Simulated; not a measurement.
# Hg3P: results and run times by method

The system is a crystal of composition Hg3P. A run at the r²SCAN level (4 atoms, 12×12×6 k mesh) finished in 1.9 min, on 1 thread of an Arm Neoverse N1. Every run below took under ten minutes.

Cell: 4 atoms, space group P-6m2, edges of 4.429, 4.429 and 8.372 Å, angles of 90°, 90° and 120°, 35.56 Å³ per atom. Single points with forces and stress, computed with an electronic-structure code. Settings: a 12×12×6 k mesh; no spin polarisation. Hardware for each run: 1 thread of an Arm Neoverse N1.

| Method | Basis | Gap (eV) | Pressure (GPa) | Largest force (eV/Å) | Wall time | Notes |
| --- | --- | --- | --- | --- | --- | --- |
| PBE | PAW, 420 eV | none | 0.0 | 0.005 | 5.2 min | also bands on a path, DOS, Bader charges and populations |
| r²SCAN | PAW, 500 eV | none | −1.3 | 0.019 | 1.9 min |  |

No ratio is drawn from the two times, since the runs differ in settings.

The r²SCAN run was launched with `dft run input.yaml --threads 1 --pin off --max-ram 2560MiB --backend cpu --events-out ev --progress --plain --runs-dir out`.

Times are wall-clock times, each measured once on a shared host, where other jobs can slow it. The program was a development build of December 2026, and later builds may differ in speed. The results hold for the settings shown, and need not be converged.
